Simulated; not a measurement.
# How long does r²SCAN take for CH6O2Sn?

CH6O2Sn has 10 atoms, and is taken here as neutral and with spin multiplicity 1. A run at the r²SCAN-D4/def2-SVP level (98 basis functions) finished in 1.5 s, on 2 threads of an Arm Neoverse V2. Every run below took under ten seconds.

Neighbour distances: C–O 1.38 to 1.40 Å, Sn–H 1.83 to 1.86 Å, O–H 0.97 Å, C–H 1.09 to 1.10 Å. No bond of normal length joins CH4O2 and SnH2, which come within 2.46 Å. Single points, computed with an electronic-structure code. Each run used 2 threads of an Arm Neoverse V2.

| Method | Basis | Energy (hartree) | Wall time | Notes |
| --- | --- | --- | --- | --- |
| r²SCAN-D4 | def2-SVP (98 functions) | −406.24851 | 1.5 s | no search from other starts; core potential |
| HF | STO-3G (48 functions) | −6151.76985 | 0.30 s |  |

No cost ratio is given, since the runs differ in settings.

The r²SCAN-D4/def2-SVP run was launched with `dft run input.yaml --threads 2 --pin off --max-ram 4350MiB --events-out events.jsonl --progress --plain --runs-dir runs`.

Times are wall-clock times, each measured once on a host shared with other jobs, which makes it rough. The program was a development build of December 2026, and later builds may differ in speed. Unless noted, its times include a search for a lower state from other starts. The results hold for the settings shown, and need not be converged.
